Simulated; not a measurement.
# Timings for B2N2H4F4: HF and r²SCAN

B2N2H4F4 has 12 atoms, and is taken here as neutral and with spin multiplicity 1. A run at the r²SCAN-D4/def2-SVP level (132 basis functions) finished in 2.7 s, on 2 threads of an Arm Neoverse V1. Every run below took under ten seconds.

Neighbour distances: B–F 1.32 Å, N–N 1.41 Å, B–N 1.39 Å, N–H 1.01 Å. No bond of normal length joins B2N2H2F4, H and H, which come within 0.78 Å. Single points, run with an electronic-structure code. Each run used 2 threads of an Arm Neoverse V1.
- r²SCAN-D4 (def2-SVP, 132 functions; no search from other starts): 2.7 s; energy −560.56380 hartree, HOMO–LUMO gap 7.96 eV
- HF (STO-3G, 44 functions): 0.24 s; energy −550.95840 hartree

No ratio is drawn from the two times, since the runs differ in settings.

The r²SCAN-D4/def2-SVP run was launched with `dft run input.yaml --threads 2 --pin off --max-ram 6090MiB --events-out events.jsonl --progress --plain --runs-dir runs`.

Times are wall-clock times, each measured once on a host shared with other jobs, which makes it rough. The program was a development build of December 2026, and later builds may differ in speed. Unless noted, its times include a search for a lower state from other starts. The results hold for the settings shown, and need not be converged.
